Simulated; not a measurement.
# C16H8HfN8O at 3 levels of theory: results, times and hardware

C16H8HfN8O has 34 atoms, and is taken here with a charge of +1 and with spin multiplicity 2. A run at the PBE0-D4/def2-TZVP level (863 basis functions) finished in 11 s, on one NVIDIA H100 GPU and 2 threads of an AMD EPYC 7R13 (Zen 3).

Neighbour distances include: Hf–O 1.80 Å, Hf–N 2.21 Å, C–N 1.34 to 1.38 Å, C–C 1.37 to 1.46 Å. Single points, computed with an electronic-structure code. Settings: def2-TZVP (863 functions); unrestricted; no search from other starts; density fitting; core potential. Each run used one NVIDIA H100 GPU and 2 threads of an AMD EPYC 7R13 (Zen 3).

| Method | Energy (hartree) | Wall time | Notes |
| --- | --- | --- | --- |
| PBE-D4 | −1174.88381 | 40 s | started from an earlier run |
| PBE0-D4 | −1174.84422 | 11 s |  |
| r²SCAN0-D4 | −1175.33222 | 18 s | started from an earlier run |

No ratio to PBE-D4 is drawn for PBE0-D4 or r²SCAN0-D4, because of different settings or a start from an earlier run.

The PBE0-D4 run was launched with `dft run in.yaml --threads 2 --pin off --events-out ev --progress --plain --max-ram 22528MiB --backend cuda --devices 0, --max-vram 18GiB`.

Each time is the wall time of a single run on a host shared with other jobs, which makes it rough. Other jobs may have used the GPU too. The program was a development build of December 2026, and later builds may differ in speed. The results hold for the settings shown, and need not be converged.
